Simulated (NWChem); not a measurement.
C2H2BrO at 2 levels of theory: results, times and hardware

C2H2BrO (SMILES [O+]#CCBr) has 6 atoms, and is taken here with a charge of +1 and with spin multiplicity 1. A run at the B3LYP/6-31G* level (84 basis functions) took 35 s in NWChem, on 1 thread of an Intel Xeon Platinum 8559C (Emerald Rapids). Every run below took under a minute.

Neighbour distances: C–Br 2.02 Å, C–O 1.12 Å, C–C 1.39 Å, C–H 1.10 Å. Single points with forces, run with NWChem 7.3.0. Hardware for each run: 1 thread of an Intel Xeon Platinum 8559C (Emerald Rapids).

Method  Basis                  Energy (hartree)  HOMO–LUMO gap (eV)  Wall time  Notes
HF      3-21G (53 functions)   −2710.64419       12.09               5.1 s
B3LYP   6-31G* (84 functions)  −2726.17793       4.57                35 s       Cartesian functions

No cost ratio is given, since the runs differ in settings.

The B3LYP/6-31G* run was launched with:
    nwchem sp.nw > sp.out

Each time is the wall time of a single run on a host shared with other jobs, which makes it rough. Results belong to these settings; their convergence is not shown here.
